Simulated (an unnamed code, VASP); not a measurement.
# In3SbAs4: results and run times by method

The system is a crystal of composition In3SbAs4. A relaxation of cell and atoms at the r²SCAN+rVV10 level (8 atoms, 4×4×4 k mesh) finished in 17 min in VASP, with 1 MPI rank on an Intel Xeon (Emerald Rapids).

Starting cell: 8 atoms, space group Pm-3m, edges of 5.680 Å, angles of 90°, 22.91 Å³ per atom. Relaxation of cell and atoms, run with VASP 6.6.1. Settings: plane waves to 550 eV with PAW (As, In_d, Sb); a 4×4×4 k mesh; no spin polarisation. r²SCAN+rVV10 took 17 min with 1 MPI rank on an Intel Xeon (Emerald Rapids). Result: relaxed volume 23.09 Å³/atom, no gap.

The time of r²SCAN+rVV10 includes a first relaxation with PBE, which took 2.2 min.

Starting cell: 8 atoms, space group Pm-3m, edges of 6.007 Å, angles of 90°, 27.09 Å³ per atom. Relaxation of cell and atoms, computed with the unnamed code. Further output: fields on a grid. Settings: plane waves to 420 eV with PAW; a 4×4×4 k mesh; no spin polarisation; PBEsol. Result: relaxed volume 22.91 Å³/atom, no gap.

Each step of the r²SCAN+rVV10 run was launched with `mpirun -np 1 vasp_std > vasp.out`.

Each time is the wall time of a single run on a shared host, where other jobs can slow it. Results belong to these settings; their convergence is not shown here.
